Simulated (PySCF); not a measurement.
# C5H9F3Ge at 2 levels of theory: results, times and hardware

C5H9F3Ge (SMILES FC(F)(F)CC1[CH2][GeH2][CH2]1) has 18 atoms, and is taken here as neutral and with spin multiplicity 1. An NMR calculation at the PBE0/pcSseg-1 level (222 basis functions) took 88 s in PySCF, on 1 thread of an Arm Neoverse N1.

Neighbour distances include: Ge–C 1.98 Å, C–F 1.34 Å, C–C 1.51 to 1.55 Å, Ge–H 1.54 Å. NMR calculations, computed with PySCF 2.14.0 (with in-house routines). Settings: pcSseg-1 (222 functions); density fitting. Each one ran with 1 thread of an Arm Neoverse N1.
- PBE: 93 s; mean C shielding 125.7 ppm, mean H shielding 28.74 ppm, HOMO–LUMO gap 6.57 eV
- PBE0 (continuum solvent, chloroform; also field gradients): 88 s; mean C shielding 133.2 ppm, mean H shielding 28.82 ppm, HOMO–LUMO gap 8.61 eV

No ratio is drawn from the two times, since the runs differ in settings.

Times are wall-clock times, each measured once on a shared host, where other jobs can slow it. Results belong to these settings; their convergence is not shown here.
